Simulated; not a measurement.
The cost of calculations on C10H14Br2MnO4

C10H14Br2MnO4 has 31 atoms, and is taken here as neutral and with spin multiplicity 2. A run at the RPA@PBE/def2-SVP level (361 basis functions) finished in 20 s, on one NVIDIA H100 GPU and 2 threads of an AMD EPYC 7R13 (Zen 3), building on an earlier run. Every run below took under a minute.

Neighbour distances include: Mn–Br 2.40 Å, Mn–O 1.90 Å, C–O 1.28 Å, C–C 1.41 to 1.51 Å. Single points, run with an electronic-structure code. Settings: unrestricted; no search from other starts. Hardware for each run: one NVIDIA H100 GPU and 2 threads of an AMD EPYC 7R13 (Zen 3).

Method     Basis                      Energy (hartree)  Correlation energy (hartree)  Wall time  Notes
PBE-D4     def2-TZVP (659 functions)  −6988.38195       –                             34 s       density fitting; started from an earlier run
r²SCAN-D4  def2-TZVP (659 functions)  −6989.75592       –                             39 s       density fitting; started from an earlier run
HF         6-31G (235 functions)      −6979.81999       –                             18 s
BHLYP-D4   def2-TZVP (659 functions)  −6989.66116       –                             50 s       density fitting; started from an earlier run
HSE06-D4   def2-TZVP (659 functions)  −6988.50473       –                             31 s       density fitting; started from an earlier run
PBE0-D4    def2-TZVP (659 functions)  −6988.53986       –                             44 s       density fitting; started from an earlier run
PBE-QIDH   def2-TZVP (659 functions)  −6987.57667       –                             27 s       37 frozen orbitals; density fitting; started from an earlier run
MP2        def2-SVP (361 functions)   −6982.46995       −2.82406                      22 s       37 frozen orbitals; started from an earlier run
RPA@PBE    def2-SVP (361 functions)   −6983.91504       −4.63262                      20 s       37 frozen orbitals; started from an earlier run

No ratio to PBE-D4/def2-TZVP is drawn for the higher levels, because of different settings or a start from an earlier run. ⟨S²⟩ of the unrestricted determinant reaches 2.22, against 0.75 for a pure spin state.

The RPA@PBE/def2-SVP run was launched with:
    dft run in.yaml --threads 2 --pin off --events-out ev --progress --plain --max-ram 32768MiB --backend cuda --devices 0, --max-vram 18GiB

Times are wall-clock times, each measured once on a host shared with other jobs, which makes it rough. Other jobs may have used the GPU too. The times of the program are those of a development build of December 2026. Results belong to these settings; their convergence is not shown here.
